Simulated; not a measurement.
# What LDA and r²SCAN cost for Si16H5

The system is a slab of composition Si16H5. A relaxation of the atoms at the r²SCAN level (21 atoms, 8×4×1 k mesh) finished in 11 min, on 4 threads of an AMD EPYC 9R14 (Zen 4).

Starting cell: 21 atoms, edges of 3.850, 7.700 and 23.827 Å, angles of 90°. Relaxation of the atoms, run with an electronic-structure code. Further output: fields on a grid. Settings: plane waves to 500 eV with PAW; an 8×4×1 k mesh; spin-polarised. r²SCAN took 11 min on 4 threads of an AMD EPYC 9R14 (Zen 4). Result: net moment 1.00 μB.

Another structure of this composition, at the start: 21 atoms, edges of 3.820, 7.639 and 23.641 Å, angles of 90°. Relaxation of the atoms, run with an electronic-structure code. Further output: fields on a grid. Settings: plane waves to 420 eV with PAW; an 8×4×1 k mesh; spin-polarised. LDA took 22 min on 4 threads of an Arm Neoverse N1. Result: no gap.

The r²SCAN run was launched with `dft run input.yaml --threads 4 --pin off --max-ram 6144MiB --backend cpu --events-out ev --progress --plain --runs-dir out`.

Each time is the wall time of a single run on a host shared with other jobs, which makes it rough. The program was a development build of December 2026, and later builds may differ in speed. With spin, its times can include a search for a lower state. Some runs may not have reached the lowest state. The results hold for the settings shown, and need not be converged.
